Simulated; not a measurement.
# What PBE and CCSD(T) cost for C5H13O3Sb

C5H13O3Sb has 22 atoms, and is taken here as neutral and with spin multiplicity 1. A run at the CCSD(T)/def2-TZVPP level needed 63 s, on one NVIDIA H100 GPU and 4 threads of an AMD EPYC 7R13 (Zen 3). Every run below took under five minutes.

Neighbour distances: Sb–O 1.97 to 2.00 Å, C–O 1.41 Å, C–C 1.51 to 1.52 Å, C–H 1.10 to 1.11 Å. Single points, run with an electronic-structure code. Settings: def2-TZVPP; core potential. Each one ran with one NVIDIA H100 GPU and 4 threads of an AMD EPYC 7R13 (Zen 3).

| Method | Energy (hartree) | Dipole (D) | Wall time | Notes |
| --- | --- | --- | --- | --- |
| PBE-D4 | −663.99053 | 1.08 | 3.6 s | also forces |
| r²SCAN-D4 | −664.35546 | 1.13 | 5.0 s | also forces |
| B3LYP-D4 | −664.61433 | 1.16 | 4.1 s | also forces |
| PBE0-D4 | −664.02177 | 1.16 | 3.1 s | also forces |
| ωB97M-V | −664.27105 | 1.17 | 4.8 s | also forces |
| B2PLYP | −663.94621 | – | 4.2 s |  |
| MP2 | −662.89065 | – | 3.6 s |  |
| CCSD(T) | −663.01347 | – | 63 s |  |

No ratio to PBE-D4 is drawn for the higher levels, because of different settings or a GPU on a shared host.

Times are wall-clock times, each measured once on a host shared with other jobs, which makes it rough. Other jobs may have used the GPU too. The times of the program are those of a development build of December 2026. Unless noted, its times include a search for a lower state from other starts. The results hold for the settings shown, and need not be converged.
